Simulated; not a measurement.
C10H6CrF12O6: results and run times by method

C10H6CrF12O6 has 35 atoms, and is taken here with a charge of −1 and with spin multiplicity 6, which need not be its ground state. A run at the PBE0-D4/def2-TZVP level (949 basis functions) took 24 s, on one NVIDIA H100 GPU and 2 threads of an AMD EPYC 7R13 (Zen 3), building on an earlier run.

Neighbour distances include: Cr–O 1.97 to 1.99 Å, C–F 1.36 to 1.37 Å, C–O 1.29 to 1.30 Å, C–C 1.41 to 1.52 Å. No bond of normal length joins C10H2CrF12O4, H2O and H2O, which come within 2.07 Å. Single points, run with an electronic-structure code. Settings: def2-TZVP (949 functions); unrestricted; no search from other starts; density fitting; started from an earlier run. Hardware for each run: one NVIDIA H100 GPU and 2 threads of an AMD EPYC 7R13 (Zen 3).

Method   Energy (hartree)  Wall time
PBE-D4   −3077.54783       19 s
PBE0-D4  −3077.52189       24 s

No ratio is drawn from the two times, because of a start from an earlier run.

The PBE0-D4 run was launched with:
    dft run in.yaml --threads 2 --pin off --events-out ev --progress --plain --max-ram 32768MiB --backend cuda --devices 0, --max-vram 18GiB

Times are wall-clock times, each measured once on a host shared with other jobs, which makes it rough. Other jobs may have used the GPU too. The program was a development build of December 2026, and later builds may differ in speed. The results hold for the settings shown, and need not be converged.
